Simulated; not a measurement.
The cost of calculations on GaSiH6Br

GaSiH6Br has 9 atoms, and is taken here as neutral and with spin multiplicity 1. A run at the CCSD(T)/def2-TZVPP level (222 basis functions) took 73 s, on 8 threads of an Arm Neoverse V1.

Neighbour distances include: Ga–Br 2.86 Å, Ga–Si 2.41 Å, Br–H 1.43 Å, Ga–H 1.57 Å. The geometry need not be a minimum. Single points, run with an electronic-structure code. Each run used 8 threads of an Arm Neoverse V1.

Method     Basis                       Energy (hartree)  Correlation energy (hartree)  HOMO–LUMO gap (eV)  Wall time  Notes
LDA        def2-TZVPP (222 functions)  −4784.28566       –                             –                   0.80 s
PBE-D4     def2-TZVPP (222 functions)  −4791.26005       –                             –                   1.2 s
B97M-V     def2-TZVPP (222 functions)  −4791.19786       –                             –                   5.5 s
r²SCAN-D4  def2-TZVPP (222 functions)  −4792.04333       –                             –                   2.5 s
HF         STO-3G (51 functions)       −4734.61263       –                             –                   0.20 s
B3LYP-D4   def2-TZVPP (222 functions)  −4792.21891       –                             –                   1.7 s
PBE0-D4    def2-TZVPP (222 functions)  −4791.42358       –                             6.21                2.0 s
ωB97M-V    def2-TZVPP (222 functions)  −4791.80369       –                             –                   5.5 s
PBE-QIDH   def2-TZVPP (222 functions)  −4790.68669       –                             –                   3.3 s      23 frozen orbitals
MP2        def2-QZVPP (428 functions)  −4789.41919       −1.24153                      –                   12 s       23 frozen orbitals
RPA@PBE    def2-TZVPP (222 functions)  −4789.12931       −1.11558                      –                   2.5 s      23 frozen orbitals
CCSD(T)    def2-TZVPP (222 functions)  −4788.80849       −0.73006                      –                   73 s       23 frozen orbitals

With matching settings and hardware, PBE-QIDH/def2-TZVPP took about 2.7 times as long as PBE-D4/def2-TZVPP, RPA@PBE/def2-TZVPP about 2.1 times and CCSD(T)/def2-TZVPP about 61 times. No ratio to PBE-D4/def2-TZVPP is drawn for MP2/def2-QZVPP, since the runs differ in settings.

The CCSD(T)/def2-TZVPP run was launched with:
    dft run in.yaml --threads 8 --pin off --events-out ev --progress --plain --max-ram 19148MiB

Each time is the wall time of a single run on a host shared with other jobs, which makes it rough. The times of the program are those of a development build of December 2026. Unless noted, its times include a search for a lower state from other starts. Results belong to these settings; their convergence is not shown here.
